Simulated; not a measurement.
# How long does LC-ωPBE take for CH13GaSi2Sn2?

CH13GaSi2Sn2 has 19 atoms, and is taken here with a charge of +1 and with spin multiplicity 2. A run at the LC-ωPBE/x2c-TZVPPall level (465 basis functions) finished in 14 s, on one NVIDIA H100 GPU and 4 threads of an AMD EPYC 7R13 (Zen 3). Every run below took under a minute.

Neighbour distances include: Sn–Sn 2.79 Å, Ga–Sn 2.63 Å, Sn–C 2.17 Å, Si–Si 2.35 Å. Single point, run with an electronic-structure code. Settings: x2c-TZVPPall (465 functions); unrestricted. LC-ωPBE took 14 s on one NVIDIA H100 GPU and 4 threads of an AMD EPYC 7R13 (Zen 3). Result: energy −14921.68419 hartree.

Another geometry was used too. Neighbour distances include: Sn–Sn 2.77 Å, Ga–Sn 2.60 Å, Sn–C 2.25 Å, Si–Si 2.37 Å. The geometry need not be a minimum. Single point, run with an electronic-structure code. Settings: def2-mTZVPP (246 functions); restricted open-shell; core potential. RPBE took 22 s on 4 threads of an AMD EPYC 7R13 (Zen 3). Result: energy −2978.02520 hartree.

The LC-ωPBE/x2c-TZVPPall run was launched with `dft run in.yaml --threads 4 --pin off --events-out ev --progress --plain --max-ram 66560MiB --backend cuda --devices 0, --max-vram 37GiB`.

Each time is the wall time of a single run on a host shared with other jobs, which makes it rough. Other jobs may have used the GPU too. The times of the program are those of a development build of December 2026. Unless noted, its times include a search for a lower state from other starts. The results hold for the settings shown, and need not be converged.
